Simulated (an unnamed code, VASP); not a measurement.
# Timings for CaSnSb2: PBE and more

The system is a periodic cell of composition CaSnSb2.

Cell: 4 atoms, edges of 4.748, 4.777 and 8.310 Å, angles of 90°, 90° and 120.6°, 40.56 Å³ per atom. Single points with forces, stress and bands on a path, computed with the unnamed code. Settings: a 6×6×4 k mesh; no spin polarisation. Each run used 4 threads of an Arm Neoverse V1.

| Method | Basis | Gap (eV) | Pressure (GPa) | Largest force (eV/Å) | Wall time |
| --- | --- | --- | --- | --- | --- |
| PBE | PAW, 420 eV | none | 0.8 | 0.185 | 14 s |
| r²SCAN | PAW, 500 eV | none | 0.0 | 0.004 | 27 s |

No cost ratio is given, since the runs differ in settings.

Another cell: 4 atoms, space group P3m1, edges of 4.558, 4.558 and 8.541 Å, angles of 90°, 90° and 120°, 38.42 Å³ per atom. Single point with forces and stress, run with VASP 6.6.1. Settings: plane waves to 400 eV with PAW (Ca_sv, Sb, Sn_d); a 6×6×2 k mesh; no spin polarisation; HSE06 with 4 MPI ranks on an Intel Xeon Platinum 8375C (Ice Lake). Result: no gap, pressure 1.0 GPa, largest force 0.124 eV/Å.

HSE06 includes a first step with PBE.

Each step of the HSE06 run was launched with `mpirun -np 4 vasp_std > vasp.out`.

Times are wall-clock times, each measured once on a shared host, where other jobs can slow it. The unnamed code was a development build of December 2026, and later builds may differ in speed. Results belong to these settings; their convergence is not shown here.
